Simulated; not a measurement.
C5H6FN: results and run times by method

C5H6FN (SMILES C=CC=NC(=C)F) has 13 atoms, and is taken here as neutral and with spin multiplicity 1. A run at the r²SCAN-D4/def2-SVP level (128 basis functions) took 1.5 s, on 2 threads of an Intel Xeon Platinum 8375C (Ice Lake). Every run below took under ten seconds.

Neighbour distances: C–F 1.37 Å, C–N 1.28 to 1.35 Å, C–C 1.33 to 1.44 Å, C–H 1.07 to 1.10 Å. Single points, computed with an electronic-structure code. Each one ran with 2 threads of an Intel Xeon Platinum 8375C (Ice Lake).

Method     Basis                     Energy (hartree)  Wall time  Notes
r²SCAN-D4  def2-SVP (128 functions)  −348.22627        1.5 s      no search from other starts
HF         STO-3G (41 functions)     −342.16757        0.24 s

No cost ratio is given, since the runs differ in settings.

The r²SCAN-D4/def2-SVP run was launched with:
    dft run input.yaml --threads 2 --pin off --max-ram 4350MiB --events-out events.jsonl --progress --plain --runs-dir runs

Times are wall-clock times, each measured once on a host shared with other jobs, which makes it rough. The times of the program are those of a development build of December 2026. Unless noted, its times include a search for a lower state from other starts. The results hold for the settings shown, and need not be converged.
